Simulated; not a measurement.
# C3H7GeN3: results and run times by method

C3H7GeN3 (SMILES Cc1nnc[n]1[GeH3]) has 14 atoms, and is taken here as neutral and with spin multiplicity 1. A run at the CCSD(T)/def2-SVP level (151 basis functions) finished in 47 s, on 4 threads of an Arm Neoverse V1.

Neighbour distances include: Ge–N 1.87 Å, N–N 1.36 Å, C–N 1.30 to 1.38 Å, C–C 1.48 Å. Single points, computed with an electronic-structure code. Each one ran with 4 threads of an Arm Neoverse V1.

| Method | Basis | Energy (hartree) | Correlation energy (hartree) | Wall time | Notes |
| --- | --- | --- | --- | --- | --- |
| MP2 | def2-TZVPP (332 functions) | −2357.82900 | −1.34854 | 11 s | 15 frozen orbitals |
| CCSD(T) | def2-SVP (151 functions) | −2357.09868 | −1.20242 | 47 s | 15 frozen orbitals |

No ratio is drawn from the two times, since the runs differ in settings.

Another geometry was used too. Neighbour distances include: Ge–N 1.84 Å, N–N 1.35 Å, C–N 1.29 to 1.38 Å, C–C 1.48 Å. Single point, run with an electronic-structure code. Settings: def2-SVP (151 functions); no search from other starts. r²SCAN-D4 took 2.1 s on 4 threads of an Arm Neoverse V1. Result: energy −2359.13860 hartree.

The CCSD(T)/def2-SVP run was launched with `dft run input.yaml --threads 4 --pin off --max-ram 7830MiB --events-out events.jsonl --progress --plain --runs-dir runs`.

Each time is the wall time of a single run on a shared host, where other jobs can slow it. The program was a development build of December 2026, and later builds may differ in speed. Unless noted, its times include a search for a lower state from other starts. Results belong to these settings; their convergence is not shown here.
